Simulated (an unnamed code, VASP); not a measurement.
The cost of calculations on Cr3Fe

The system is a crystal of composition Cr3Fe. A run at the r²SCAN level (8 atoms, 7×7×7 k mesh) needed 11 min in VASP, with 1 MPI rank on an AMD EPYC 7R13 (Zen 3).

Starting cell: 8 atoms, space group Pm-3n, edges of 4.501 Å, angles of 90°, 11.40 Å³ per atom. Relaxation of cell and atoms, run with the unnamed code. Further output: populations. Settings: plane waves to 420 eV with PAW; an 8×8×8 k mesh; spin-polarised; PBE. Result: relaxed volume 11.38 Å³/atom, no gap, net moment 3.32 μB.

Another cell: 8 atoms, space group Pm-3n, edges of 4.594 Å, angles of 90°, 12.12 Å³ per atom. Single point, run with VASP 6.6.1. Settings: plane waves to 660 eV with PAW (Cr_pv, Fe); a 7×7×7 k mesh; no spin polarisation. r²SCAN took 11 min with 1 MPI rank on an AMD EPYC 7R13 (Zen 3). Result: no gap, pressure −21.8 GPa.

The time of r²SCAN includes a first step with PBE, which took 2.9 min. A busy host probably lengthened the run of r²SCAN.

Each step of the r²SCAN run was launched with:
    mpirun -np 1 vasp_std > vasp.out

Each time is the wall time of a single run on a shared host, where other jobs can slow it. Results belong to these settings; their convergence is not shown here.
